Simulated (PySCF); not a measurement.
# Timings for C3H8N2O2Si: KT3, PBE0 and more

C3H8N2O2Si (SMILES CO[SiH](N)OCC#N) has 16 atoms, and is taken here as neutral and with spin multiplicity 1. An NMR calculation at the PBE0/IGLO-II level (237 basis functions) finished in 39 s in PySCF, on 1 thread of an Arm Neoverse V1.

Neighbour distances include: Si–O 1.62 to 1.64 Å, Si–N 1.72 Å, C–O 1.40 Å, C–N 1.14 Å. NMR calculations, run with PySCF 2.14.0 (with in-house routines). Settings: density fitting. Each run used 1 thread of an Arm Neoverse V1.

| Method | Basis | Mean C shielding (ppm) | Mean H shielding (ppm) | HOMO–LUMO gap (eV) | Wall time | Notes |
| --- | --- | --- | --- | --- | --- | --- |
| KT3 | pcSseg-1 (183 functions) | 113.8 | 28.38 | 5.82 | 37 s | also field gradients |
| BHandHLYP | pcSseg-0 (92 functions) | 114.9 | 29.86 | 10.52 | 8.8 s | continuum solvent, tetrahydrofuran |
| PBE0 | IGLO-II (237 functions) | 115.1 | 28.81 | 8.28 | 39 s | also fields on a grid |

No ratio to KT3/pcSseg-1 is drawn for BHandHLYP/pcSseg-0 or PBE0/IGLO-II, since the runs differ in settings.

Each time is the wall time of a single run on a shared host, where other jobs can slow it. Results belong to these settings; their convergence is not shown here.
